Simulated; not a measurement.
# CoAl4: results and run times by method

The system is a crystal of composition CoAl4. A run at the r²SCAN level (10 atoms, 8×8×4 k mesh) took 25 s, on 1 thread of an Intel Xeon Platinum 8488C (Sapphire Rapids). Every run below took under a minute.

Cell: 10 atoms, space group P4/nmm, edges of 4.169, 4.169 and 8.982 Å, angles of 90°, 15.61 Å³ per atom. Single points with forces and stress, computed with an electronic-structure code. Settings: no spin polarisation. Each one ran with 1 thread of an Intel Xeon Platinum 8488C (Sapphire Rapids).
- PBE (plane waves to 420 eV with PAW; 6×6×4 mesh): 7.9 s; no gap, pressure 0.0 GPa, largest force 0.090 eV/Å
- r²SCAN (plane waves to 500 eV with PAW; 8×8×4 mesh): 25 s; no gap, pressure −2.9 GPa, largest force 0.163 eV/Å

No ratio is drawn from the two times, since the runs differ in settings.

The r²SCAN run was launched with `dft run input.yaml --threads 1 --pin off --max-ram 2560MiB --backend cpu --events-out ev --progress --plain --runs-dir out`.

Each time is the wall time of a single run on a shared host, where other jobs can slow it. The program was a development build of December 2026, and later builds may differ in speed. Results belong to these settings; their convergence is not shown here.
